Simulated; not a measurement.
# The cost of calculations on GaC23H

The system is a supercell of composition GaC23H with a charge of −1 per cell. A run at the HSE06 level (25 atoms, 1×1×1 shifted k mesh) took 5.2 s, on one NVIDIA H100 GPU and 4 threads of an AMD EPYC 7R13 (Zen 3). Every run below took under ten seconds.

Cell: 25 atoms, edges of 5.026, 5.026 and 7.539 Å, angles of 60°, 5.39 Å³ per atom. Single points with forces, populations and analysis of states, run with an electronic-structure code. Settings: a 1×1×1 shifted k mesh; spin-polarised; symmetry off.
- r²SCAN (plane waves to 500 eV with PAW): 9.8 s on 4 threads of an AMD EPYC 7R13 (Zen 3); gap 1.25 eV, largest force 0.446 eV/Å, net moment 1.00 μB
- HSE06 (plane waves to 420 eV with PAW): 5.2 s on one NVIDIA H100 GPU and 4 threads of an AMD EPYC 7R13 (Zen 3); largest force 0.209 eV/Å

No cost ratio is given, since the runs differ in hardware and settings. At one k point in this cell, the results of HSE06 may be off.

The HSE06 run was launched with `dft run in.yaml --threads 4 --pin off --max-ram 42750MiB --runs-dir r --events-out ev --progress --plain --backend cuda --devices 0, --max-vram 37GiB`.

Each time is the wall time of a single run on a host shared with other jobs, which makes it rough. Other jobs may have used the GPU too. The program was a development build of December 2026, and later builds may differ in speed. With spin, its times can include a search for a lower state. Gaps lie between the cell's highest filled and lowest empty level on the k mesh. The 1×1×1 mesh is coarse, and a denser one would cost more. The results hold for the settings shown, and need not be converged.
